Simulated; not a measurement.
# C3H7N3Si at 3 levels of theory: results, times and hardware

C3H7N3Si (SMILES Nc1cn[nH]c1[SiH3]) has 14 atoms, and is taken here as neutral and with spin multiplicity 1. A run at the CCSD(T)/def2-SVP level (137 basis functions) took 14 s, on 2 threads of an Intel Xeon 6975P-C (Granite Rapids). Every run below took under a minute.

Neighbour distances include: Si–C 1.86 Å, N–N 1.32 Å, C–N 1.33 to 1.39 Å, C–C 1.40 to 1.42 Å. Single points, computed with an electronic-structure code. Each one ran with 2 threads of an Intel Xeon 6975P-C (Granite Rapids).

| Method | Basis | Energy (hartree) | Correlation energy (hartree) | Wall time | Notes |
| --- | --- | --- | --- | --- | --- |
| MP2 | def2-TZVPP (326 functions) | −571.25952 | −1.22287 | 9.3 s | 11 frozen orbitals |
| CCSD(T) | def2-SVP (137 functions) | −570.69722 | −1.08101 | 14 s | 11 frozen orbitals |

No cost ratio is given, since the runs differ in settings.

Another geometry was used too. Neighbour distances include: Si–C 1.86 Å, N–N 1.32 Å, C–N 1.32 to 1.39 Å, C–C 1.39 to 1.41 Å. Single point, run with an electronic-structure code. Settings: def2-SVP (137 functions); no search from other starts. r²SCAN-D4 took 1.6 s on 2 threads of an Intel Xeon 6975P-C (Granite Rapids). Result: energy −571.77089 hartree, HOMO–LUMO gap 4.34 eV.

The CCSD(T)/def2-SVP run was launched with `dft run input.yaml --threads 2 --pin off --max-ram 5220MiB --events-out events.jsonl --progress --plain --runs-dir runs`.

Times are wall-clock times, each measured once on a host shared with other jobs, which makes it rough. The program was a development build of December 2026, and later builds may differ in speed. Unless noted, its times include a search for a lower state from other starts. The results hold for the settings shown, and need not be converged.
